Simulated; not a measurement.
# How long does PBE0 take for TaH3SO3?

TaH3SO3 has 8 atoms, and is taken here with a charge of −1 and with spin multiplicity 2. A run at the PBE0/def2-TZVPD level (236 basis functions) needed 22 s, on 2 threads of an Arm Neoverse V1. Every run below took under a minute.

Neighbour distances: Ta–S 2.17 Å, Ta–O 1.89 Å, O–H 0.96 Å. Single point, computed with an electronic-structure code. Settings: def2-TZVPD (236 functions); unrestricted; no search from other starts; core potential. PBE0 took 22 s on 2 threads of an Arm Neoverse V1. Result: energy −682.64600 hartree.

Another geometry was used too. Neighbour distances: Ta–S 2.19 Å, Ta–O 1.91 Å, O–H 0.97 Å. Single point, run with an electronic-structure code. Settings: def2-mTZVPP (150 functions); unrestricted; no search from other starts; scalar-relativistic; core potential. LDA took 3.2 s on 4 threads of an Arm Neoverse V2. Result: energy −681.02637 hartree.

The PBE0/def2-TZVPD run was launched with `dft run input.yaml --threads 2 --pin off --max-ram 5220MiB --events-out events.jsonl --progress --plain --runs-dir runs`.

Each time is the wall time of a single run on a host shared with other jobs, which makes it rough. The times of the program are those of a development build of December 2026. Results belong to these settings; their convergence is not shown here.
